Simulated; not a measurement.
# What PBE and CCSD(T) cost for Si2PH7O

Si2PH7O (SMILES O[SiH]([SiH3])P) has 11 atoms, and is taken here as neutral and with spin multiplicity 1. A run at the CCSD(T)/def2-TZVPP level (255 basis functions) finished in 84 s, on 4 threads of an Arm Neoverse V2.

Neighbour distances include: Si–P 2.26 Å, Si–Si 2.34 Å, Si–O 1.65 Å, P–H 1.42 Å. Single points, computed with an electronic-structure code. Hardware for each run: 4 threads of an Arm Neoverse V2.

| Method | Basis | Energy (hartree) | Correlation energy (hartree) | HOMO–LUMO gap (eV) | Dipole (D) | Wall time | Notes |
| --- | --- | --- | --- | --- | --- | --- | --- |
| PBE-D4 | def2-TZVPP (255 functions) | −999.33767 | – | 4.93 | 0.67 | 2.2 s | also forces |
| r²SCAN-D4 | def2-TZVPP (255 functions) | −999.76259 | – | 5.47 | 0.64 | 4.1 s | also forces |
| PBE0-D4 | def2-TZVPP (255 functions) | −999.42878 | – | 6.83 | – | 3.0 s |  |
| ωB97M-V | def2-TZVPP (255 functions) | −999.77220 | – | 10.53 | 0.71 | 10 s | also forces |
| ωB97X-V | def2-TZVPP (255 functions) | −999.70801 | – | 11.03 | – | 7.0 s |  |
| B2PLYP | def2-TZVPP (255 functions) | −999.45653 | – | – | – | 4.6 s | 16 frozen orbitals |
| MP2 | def2-QZVPP (477 functions) | −998.38868 | −0.70125 | – | – | 16 s | 16 frozen orbitals |
| CCSD(T) | def2-TZVPP (255 functions) | −998.39351 | −0.73778 | – | – | 84 s | 16 frozen orbitals |

At the same numerical settings on the same kind of machine, r²SCAN-D4/def2-TZVPP took about 1.9 times as long as PBE-D4/def2-TZVPP, and ωB97M-V/def2-TZVPP about 4.5 times. No ratio to PBE-D4/def2-TZVPP is drawn for the other higher levels, since the runs differ in settings.

The CCSD(T)/def2-TZVPP run was launched with `dft run in.yaml --threads 4 --pin off --events-out ev --progress --plain --max-ram 10444MiB`.

Each time is the wall time of a single run on a shared host, where other jobs can slow it. The program was a development build of December 2026, and later builds may differ in speed. Unless noted, its times include a search for a lower state from other starts. Results belong to these settings; their convergence is not shown here.
